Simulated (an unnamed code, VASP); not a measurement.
# CaZnF4: results and run times by method

The system is a crystal of composition CaZnF4. A relaxation of cell and atoms at the r²SCAN+rVV10 level (6 atoms, 6×6×4 k mesh) took 10 s in the unnamed code, on 2 threads of an AMD EPYC 9R45 (Zen 5).

Starting cell: 6 atoms, space group P4/mmm, edges of 3.671, 3.671 and 5.243 Å, angles of 90°, 11.78 Å³ per atom. Relaxation of cell and atoms, computed with the unnamed code. Settings: plane waves to 500 eV with PAW; a 6×6×4 k mesh; no spin polarisation. r²SCAN+rVV10 took 10 s on 2 threads of an AMD EPYC 9R45 (Zen 5). Result: relaxed volume 11.68 Å³/atom, gap 5.06 eV.

Starting cell: 6 atoms, space group P4/mmm, edges of 4.101, 4.101 and 6.947 Å, angles of 90°, 19.48 Å³ per atom. Relaxation of cell and atoms, computed with VASP 6.6.1. Settings: plane waves to 600 eV with PAW (Ca_sv, F, Zn); a 10×10×6 k mesh; no spin polarisation; PBEsol. Result: relaxed volume 19.69 Å³/atom, no gap.

The r²SCAN+rVV10 run was launched with `dft run input.yaml --threads 2 --pin off --max-ram 2211MiB --backend cpu --events-out ev --progress --plain --runs-dir out`.

Times are wall-clock times, each measured once on a shared host, where other jobs can slow it. The times of the unnamed code are those of a development build of December 2026. Gaps are read on the k mesh, which can miss the band edges. The results hold for the settings shown, and need not be converged.
